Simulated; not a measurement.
# BNH3S at 6 levels of theory: results, times and hardware

BNH3S has 6 atoms, and is taken here with a charge of −1 and with spin multiplicity 1. A run at the CCSD(T)/def2-TZVPPD level (176 basis functions) finished in 31 s, on 2 threads of an Arm Neoverse V2. Every run below took under a minute.

Neighbour distances: B–S 1.72 Å, B–N 1.64 Å, N–H 1.02 to 1.04 Å. Single points, computed with an electronic-structure code. Settings: def2-TZVPPD (176 functions). Hardware for each run: 2 threads of an Arm Neoverse V2.

| Method | Energy (hartree) | Correlation energy (hartree) | HOMO–LUMO gap (eV) | Wall time | Notes |
| --- | --- | --- | --- | --- | --- |
| PBE-D4 | −479.36240 | – | – | 1.7 s |  |
| r²SCAN-D4 | −479.55486 | – | – | 4.0 s |  |
| B3LYP-D4 | −479.66577 | – | – | 2.3 s |  |
| PBE0-D4 | −479.39314 | – | 2.71 | 2.3 s |  |
| ωB97M-V | −479.56996 | – | – | 8.0 s |  |
| CCSD(T) | −478.98538 | −0.58044 | – | 31 s | 7 frozen orbitals |

At the same numerical settings on the same kind of machine, r²SCAN-D4 took about 2.4 times as long as PBE-D4, ωB97M-V about 4.8 times and CCSD(T) about 18 times. The highest filled level lies above zero in at least one run, where the extra charge is then held only by the finite basis.

The CCSD(T) run was launched with `dft run in.yaml --threads 2 --pin off --events-out ev --progress --plain --max-ram 4352MiB`.

Each time is the wall time of a single run on a host shared with other jobs, which makes it rough. The program was a development build of December 2026, and later builds may differ in speed. Unless noted, its times include a search for a lower state from other starts. The results hold for the settings shown, and need not be converged.
